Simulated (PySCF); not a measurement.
# How long does B3LYP take for C2H7SeSi2?

C2H7SeSi2 (SMILES C#C[SiH2][SeH+][SiH3]) has 12 atoms, and is taken here with a charge of +1 and with spin multiplicity 1. A run at the B3LYP/def2-TZVP level (226 basis functions) finished in 37 s in PySCF, on 1 thread of an Arm Neoverse N1. Every run below took under a minute.

Neighbour distances include: Si–Se 2.40 to 2.41 Å, Si–C 1.80 Å, C–C 1.22 Å, Se–H 1.48 Å. Single points, run with PySCF 2.14.0 (with in-house routines). Settings: def2-TZVP (226 functions); density fitting. Each run used 1 thread of an Arm Neoverse N1.
- B3LYP: 37 s; energy −3060.78658 hartree, HOMO–LUMO gap 6.45 eV
- PBE0-D3(BJ): 26 s; energy −3060.08314 hartree, HOMO–LUMO gap 6.88 eV

No ratio is drawn from the two times, since the runs differ in settings.

Times are wall-clock times, each measured once on a shared host, where other jobs can slow it. The results hold for the settings shown, and need not be converged.
